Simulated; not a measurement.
# What PBE and B2PLYP cost for W2

W2 has 2 atoms, and is taken here as neutral and with spin multiplicity 9, which need not be its ground state. A run at the B2PLYP/def2-QZVPP level (162 basis functions) needed 4.5 s, on one NVIDIA H100 GPU and 2 threads of an AMD EPYC 7R13 (Zen 3). Every run below took under five minutes.

Neighbour distances: W–W 2.28 Å. Single points, computed with an electronic-structure code. Settings: core potential.

| Method | Basis | Energy (hartree) | Correlation energy (hartree) | Wall time | Hardware | Notes |
| --- | --- | --- | --- | --- | --- | --- |
| PBE | def2-SVP (64 functions) | −133.95820 | – | 21 s | 1 thread, AMD EPYC 7R13 (Zen 3) | unrestricted |
| revPBE | def2-SVP (64 functions) | −134.03427 | – | 22 s | 1 thread, AMD EPYC 7R13 (Zen 3) | unrestricted |
| r²SCAN | def2-SVP (64 functions) | −133.95683 | – | 38 s | 1 thread, AMD EPYC 7R13 (Zen 3) | unrestricted; also forces |
| HF | def2-SVP (64 functions) | −132.55422 | – | 6.5 s | 1 thread, AMD EPYC 7R13 (Zen 3) | unrestricted |
| B3LYP | def2-SVP (64 functions) | −133.91128 | – | 19 s | 1 thread, AMD EPYC 7R13 (Zen 3) | unrestricted |
| PBE0 | def2-SVP (64 functions) | −133.85572 | – | 11 s | 1 thread, AMD EPYC 7R13 (Zen 3) | unrestricted; also forces |
| ωB97M-V | def2-SVP (64 functions) | −133.66460 | – | 22 s | 1 thread, AMD EPYC 7R13 (Zen 3) | unrestricted; also forces |
| B2PLYP | def2-SVP (64 functions) | −133.45229 | – | 10 s | 1 thread, AMD EPYC 7R13 (Zen 3) | 8 frozen orbitals; unrestricted |
| B2PLYP | def2-QZVPP (162 functions) | −133.50134 | – | 4.5 s | 1 × NVIDIA H100 + 2 threads, AMD EPYC 7R13 (Zen 3) | 8 frozen orbitals; unrestricted |
| RPA@PBE | def2-SVP (64 functions) | −132.92053 | −0.39516 | 23 s | 1 thread, AMD EPYC 7R13 (Zen 3) | 8 frozen orbitals; unrestricted |
| CCSD(T) | def2-SVP (64 functions) | −132.80674 | −0.26446 | 69 s | 1 thread, AMD EPYC 7R13 (Zen 3) | 8 frozen orbitals; restricted open-shell; also forces |

No ratio to PBE/def2-SVP is drawn for the higher levels, because of different hardware or settings or searches for a lower state. ⟨S²⟩ of the unrestricted determinant reaches 20.37, against 20.00 for a pure spin state. The T1 diagnostic reaches 0.052, so coupled cluster is less dependable here than usual.

The B2PLYP/def2-QZVPP run was launched with `dft run in.yaml --threads 2 --pin off --events-out ev --progress --plain --max-ram 16896MiB --backend cuda --devices 0, --max-vram 18GiB`.

Times are wall-clock times, each measured once on a shared host, where other jobs can slow it. Other jobs may have used the GPU too. The times of the program are those of a development build of December 2026. Unless noted, its times include a search for a lower state from other starts. Results belong to these settings; their convergence is not shown here.
